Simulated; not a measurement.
# CH2F2Ga at 2 levels of theory: results, times and hardware

CH2F2Ga has 6 atoms, and is taken here with a charge of +1 and with spin multiplicity 1. A run at the r²SCAN-D4/def2-SVP level (84 basis functions) finished in 1.4 s, on 2 threads of an Arm Neoverse V1. Every run below took under ten seconds.

Neighbour distances: C–F 1.37 Å, C–H 1.10 Å. No bond of normal length joins CH2F2 and Ga, which come within 2.58 Å. Single points, computed with an electronic-structure code. Each one ran with 2 threads of an Arm Neoverse V1.

| Method | Basis | Energy (hartree) | Wall time | Notes |
| --- | --- | --- | --- | --- |
| r²SCAN-D4 | def2-SVP (84 functions) | −2163.04256 | 1.4 s | no search from other starts |
| HF | STO-3G (35 functions) | −2135.29480 | 1.2 s |  |

No cost ratio is given, since the runs differ in settings.

The r²SCAN-D4/def2-SVP run was launched with `dft run input.yaml --threads 2 --pin off --max-ram 4350MiB --events-out events.jsonl --progress --plain --runs-dir runs`.

Times are wall-clock times, each measured once on a shared host, where other jobs can slow it. The times of the program are those of a development build of December 2026. Unless noted, its times include a search for a lower state from other starts. Results belong to these settings; their convergence is not shown here.
